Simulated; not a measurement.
# GeSi2H4F: results and run times by method

GeSi2H4F (SMILES F[SiH2].[SiH][GeH]) has 8 atoms, and is taken here as neutral and with spin multiplicity 2. A run at the r²SCAN-D4/def2-SVP level (102 basis functions) took 4.8 s, on 2 threads of an Intel Xeon Platinum 8259CL (Cascade Lake). Every run below took under ten seconds.

Neighbour distances: Ge–Si 2.44 Å, Si–F 1.69 Å, Ge–H 1.69 Å, Si–H 1.47 to 1.50 Å. No bond of normal length joins SiH2F and GeSiH2, which come within 2.45 Å. Single points, run with an electronic-structure code. Settings: unrestricted. Each one ran with 2 threads of an Intel Xeon Platinum 8259CL (Cascade Lake).

| Method | Basis | Energy (hartree) | Wall time | Notes |
| --- | --- | --- | --- | --- |
| r²SCAN-D4 | def2-SVP (102 functions) | −2757.49507 | 4.8 s | no search from other starts |
| HF | STO-3G (45 functions) | −2723.11647 | 3.3 s |  |

No ratio is drawn from the two times, since the runs differ in settings. ⟨S²⟩ of the unrestricted determinant reaches 0.96, against 0.75 for a pure spin state.

The r²SCAN-D4/def2-SVP run was launched with `dft run input.yaml --threads 2 --pin off --max-ram 4350MiB --events-out events.jsonl --progress --plain --runs-dir runs`.

Each time is the wall time of a single run on a host shared with other jobs, which makes it rough. The times of the program are those of a development build of December 2026. Unless noted, its times include a search for a lower state from other starts. The results hold for the settings shown, and need not be converged.
